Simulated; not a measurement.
# How long does RPA@PBE take for C12H18OS?

C12H18OS (SMILES CC(=O)SC12CC3CC(CC(C3)C1)C2) has 32 atoms, and is taken here as neutral and with spin multiplicity 1. A run at the RPA@PBE/def2-SVP level (290 basis functions) needed 25 s, on 4 threads of an Arm Neoverse V2, building on an earlier run.

Neighbour distances: C–S 1.78 to 1.84 Å, C–O 1.20 Å, C–C 1.51 to 1.54 Å, C–H 1.10 Å. Single points, run with an electronic-structure code. Settings: no search from other starts. Each one ran with 4 threads of an Arm Neoverse V2.
- PBE-D4 (def2-SVP, 290 functions; started from an earlier run): 8.5 s; energy −940.22090 hartree, HOMO–LUMO gap 4.33 eV
- r²SCAN-D4 (def2-SVP, 290 functions; started from an earlier run; also forces): 20 s; energy −940.72872 hartree, HOMO–LUMO gap 4.84 eV, dipole 1.03 D
- HF (def2-mTZVP, 328 functions): 10 s; energy −937.45883 hartree
- PBE0-D4 (def2-SVP, 290 functions; started from an earlier run; also forces): 15 s; energy −940.33170 hartree, HOMO–LUMO gap 6.77 eV, dipole 1.06 D
- MP2 (def2-SVP, 290 functions; 18 frozen orbitals; started from an earlier run): 17 s; energy −938.78875 hartree, correlation energy −1.98827 hartree
- RPA@PBE (def2-SVP, 290 functions; 18 frozen orbitals; started from an earlier run): 25 s; energy −939.87382 hartree, correlation energy −3.18559 hartree

No ratio to PBE-D4/def2-SVP is drawn for the higher levels, because of different settings or a start from an earlier run.

The RPA@PBE/def2-SVP run was launched with `dft run in.yaml --threads 4 --pin off --events-out ev --progress --plain --max-ram 6963MiB`.

Times are wall-clock times, each measured once on a host shared with other jobs, which makes it rough. The program was a development build of December 2026, and later builds may differ in speed. Results belong to these settings; their convergence is not shown here.
